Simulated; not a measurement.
# What PBE and CCSDTQ cost for CHAlCl

CHAlCl has 4 atoms, and is taken here as neutral and with spin multiplicity 4, which need not be its ground state. A run at the CCSDTQ/STO-3G level (24 basis functions) needed 65 s, on 1 thread of an Arm Neoverse V1. Every run below took under five minutes.

Neighbour distances: C–Cl 1.73 Å, Al–C 1.98 Å, C–H 1.09 Å. Single points, computed with an electronic-structure code. Settings: unrestricted. Each run used 1 thread of an Arm Neoverse V1.

| Method | Basis | Energy (hartree) | Correlation energy (hartree) | Wall time | Notes |
| --- | --- | --- | --- | --- | --- |
| PBE | cc-pVDZ (55 functions) | −740.80269 | – | 3.9 s |  |
| B97M-V | cc-pVDZ (55 functions) | −740.99657 | – | 22 s |  |
| r²SCAN | cc-pVDZ (55 functions) | −741.10158 | – | 10 s |  |
| HF | cc-pVDZ (55 functions) | −739.74974 | – | 1.5 s |  |
| B3LYP | cc-pVDZ (55 functions) | −741.20664 | – | 5.5 s |  |
| PBE0 | cc-pVDZ (55 functions) | −740.86722 | – | 3.2 s |  |
| ωB97M-V | cc-pVDZ (55 functions) | −741.11020 | – | 17 s |  |
| B2PLYP | cc-pVDZ (55 functions) | −740.86386 | – | 4.7 s | 11 frozen orbitals |
| MP2 | cc-pVDZ (55 functions) | −740.02364 | −0.27390 | 2.3 s | 11 frozen orbitals; also forces |
| RPA@PBE | cc-pVDZ (55 functions) | −740.21147 | −0.49469 | 8.0 s | 11 frozen orbitals |
| CCSD(T) | cc-pVDZ (55 functions) | −740.06554 | −0.31580 | 9.5 s | 11 frozen orbitals |
| CCSDT(Q) | cc-pVDZ (55 functions) | −740.06767 | −0.31792 | 83 s | 11 frozen orbitals |
| CCSDTQ | STO-3G (24 functions) | −731.44527 | −0.07131 | 65 s | 11 frozen orbitals |

No ratio to PBE/cc-pVDZ is drawn for the higher levels, because of different settings or searches for a lower state. CCSDT(Q)/cc-pVDZ lies 2.13 millihartree below CCSD(T)/cc-pVDZ.

The CCSDTQ/STO-3G run was launched with `dft run in.yaml --threads 1 --pin off --events-out ev --progress --plain --max-ram 2393MiB`.

Times are wall-clock times, each measured once on a shared host, where other jobs can slow it. The program was a development build of December 2026, and later builds may differ in speed. Unless noted, its times include a search for a lower state from other starts. The results hold for the settings shown, and need not be converged.
